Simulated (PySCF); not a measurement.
# C5H6F2O at 2 levels of theory: results, times and hardware

C5H6F2O (SMILES FC(F)OC12CC1C2) has 14 atoms, and is taken here as neutral and with spin multiplicity 1. A TDDFT calculation at the PBE0/def2-SVPD level (217 basis functions) finished in 31 s in PySCF, on 1 thread of an Arm Neoverse V2. Every run below took under a minute.

Neighbour distances: C–F 1.34 to 1.36 Å, C–O 1.35 to 1.39 Å, C–C 1.48 to 1.50 Å, C–H 1.07 to 1.11 Å. TDDFT calculations with polarisability, computed with PySCF 2.14.0 (with in-house routines). Settings: def2-SVPD (217 functions); density fitting. Each run used 1 thread of an Arm Neoverse V2.

| Method | Lowest singlet excitation (eV) | HOMO–LUMO gap (eV) | Wall time | Notes |
| --- | --- | --- | --- | --- |
| BP86 | 6.71 | 6.69 | 42 s | 1 singlet and 2 triplets |
| PBE0 | 7.18 | 8.31 | 31 s | 6 singlets and 2 triplets |

No cost ratio is given, since the runs differ in settings.

Each time is the wall time of a single run on a host shared with other jobs, which makes it rough. Results belong to these settings; their convergence is not shown here.
